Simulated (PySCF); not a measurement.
# Timings for C2H4F2KO: BP86 and ωB97X

C2H4F2KO has 10 atoms, and is taken here with a charge of +1 and with spin multiplicity 1. A run at the ωB97X-D3(BJ)/def2-TZVP level (212 basis functions) needed 9.7 s in PySCF, on 1 thread of an Arm Neoverse V1. Every run below took under ten seconds.

Neighbour distances include: K–F 2.70 Å, K–O 2.78 Å, K–C 3.16 Å, C–F 1.34 to 1.36 Å. Single points, run with PySCF 2.14.0 (with in-house routines). Settings: density fitting. Each run used 1 thread of an Arm Neoverse V1.
- BP86 (6-31G*, 110 functions): 8.9 s; energy −953.29969 hartree, HOMO–LUMO gap 6.56 eV
- ωB97X-D3(BJ) (def2-TZVP, 212 functions): 9.7 s; energy −953.51878 hartree, HOMO–LUMO gap 12.40 eV

No cost ratio is given, since the runs differ in settings.

Times are wall-clock times, each measured once on a host shared with other jobs, which makes it rough. The results hold for the settings shown, and need not be converged.
